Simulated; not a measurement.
# The cost of calculations on C4H4N2S

C4H4N2S (SMILES C=NC(=S)CC#N) has 11 atoms, and is taken here as neutral and with spin multiplicity 1. A run at the r²SCAN-D4/def2-SVP level (122 basis functions) finished in 2.0 s, on 2 threads of an Intel Xeon at 2.7 GHz. Every run below took under ten seconds.

Neighbour distances: C–S 1.64 Å, C–N 1.14 to 1.32 Å, C–C 1.44 to 1.52 Å, C–H 1.08 to 1.09 Å. Single points, run with an electronic-structure code. Each one ran with 2 threads of an Intel Xeon at 2.7 GHz.
- r²SCAN-D4 (def2-SVP, 122 functions; no search from other starts): 2.0 s; energy −661.96437 hartree
- HF (STO-3G, 43 functions): 0.38 s; energy −652.47612 hartree

No ratio is drawn from the two times, since the runs differ in settings.

The r²SCAN-D4/def2-SVP run was launched with `dft run input.yaml --threads 2 --pin off --max-ram 4350MiB --events-out events.jsonl --progress --plain --runs-dir runs`.

Times are wall-clock times, each measured once on a shared host, where other jobs can slow it. The times of the program are those of a development build of December 2026. Unless noted, its times include a search for a lower state from other starts. The results hold for the settings shown, and need not be converged.
